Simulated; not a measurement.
# Timings for C6H6B2: r²SCAN, CCSD(T) and more

C6H6B2 (SMILES BC1=C(C#C)C=CB1) has 14 atoms, and is taken here as neutral and with spin multiplicity 1. A run at the CCSD(T)/def2-SVP level (142 basis functions) took 17 s, on 2 threads of an Intel Xeon 6975P-C (Granite Rapids).

Neighbour distances: C–C 1.22 to 1.51 Å, B–C 1.53 to 1.59 Å, C–H 1.08 to 1.09 Å, B–H 1.21 Å. Single points, computed with an electronic-structure code. Each one ran with 2 threads of an Intel Xeon 6975P-C (Granite Rapids).

| Method | Basis | Energy (hartree) | Correlation energy (hartree) | Wall time | Notes |
| --- | --- | --- | --- | --- | --- |
| MP2 | def2-TZVPP (332 functions) | −281.14189 | −1.10315 | 16 s | 8 frozen orbitals |
| CCSD(T) | def2-SVP (142 functions) | −280.74888 | −1.01524 | 17 s | 8 frozen orbitals |

No cost ratio is given, since the runs differ in settings.

Another geometry was used too. Neighbour distances: C–C 1.20 to 1.49 Å, B–C 1.53 to 1.58 Å, C–H 1.05 to 1.08 Å, B–H 1.16 to 1.17 Å. Single point, run with an electronic-structure code. Settings: def2-SVP (142 functions); no search from other starts. r²SCAN-D4 took 1.9 s on 2 threads of an Intel Xeon 6975P-C (Granite Rapids). Result: energy −281.41128 hartree, HOMO–LUMO gap 1.86 eV.

The CCSD(T)/def2-SVP run was launched with `dft run input.yaml --threads 2 --pin off --max-ram 5220MiB --events-out events.jsonl --progress --plain --runs-dir runs`.

Times are wall-clock times, each measured once on a host shared with other jobs, which makes it rough. The times of the program are those of a development build of December 2026. Unless noted, its times include a search for a lower state from other starts. The results hold for the settings shown, and need not be converged.
